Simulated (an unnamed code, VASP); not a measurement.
# InSb2N3: PBEsol and r²SCAN

The system is a crystal of composition InSb2N3. A relaxation of cell and atoms at the r²SCAN+rVV10 level (6 atoms, 8×8×8 k mesh) finished in 2.1 min in the unnamed code, on 2 threads of an AMD EPYC 7R13 (Zen 3).

Starting cell: 6 atoms, space group Immm, edges of 5.913 Å, angles of 146.2°, 131.2° and 60.7°, 14.27 Å³ per atom. Relaxation of cell and atoms, computed with the unnamed code. Further output: fields on a grid. Settings: plane waves to 500 eV with PAW; an 8×8×8 k mesh; no spin polarisation. r²SCAN+rVV10 took 2.1 min on 2 threads of an AMD EPYC 7R13 (Zen 3). Result: relaxed volume 14.38 Å³/atom, no gap.

The cell is the same as at the start above. Single point with forces, stress and fields on a grid, run with VASP 6.6.1. Settings: plane waves to 600 eV with PAW (In_d, N, Sb); a 6×6×6 k mesh; no spin polarisation; PBEsol. Result: no gap, pressure −0.4 GPa, largest force 0.039 eV/Å.

A busy host probably lengthened the run of PBEsol.

The r²SCAN+rVV10 run was launched with `dft run input.yaml --threads 2 --pin off --max-ram 29491MiB --backend cpu --events-out ev --progress --plain --runs-dir out`.

Each time is the wall time of a single run on a shared host, where other jobs can slow it. The unnamed code was a development build of December 2026, and later builds may differ in speed. Results belong to these settings; their convergence is not shown here.
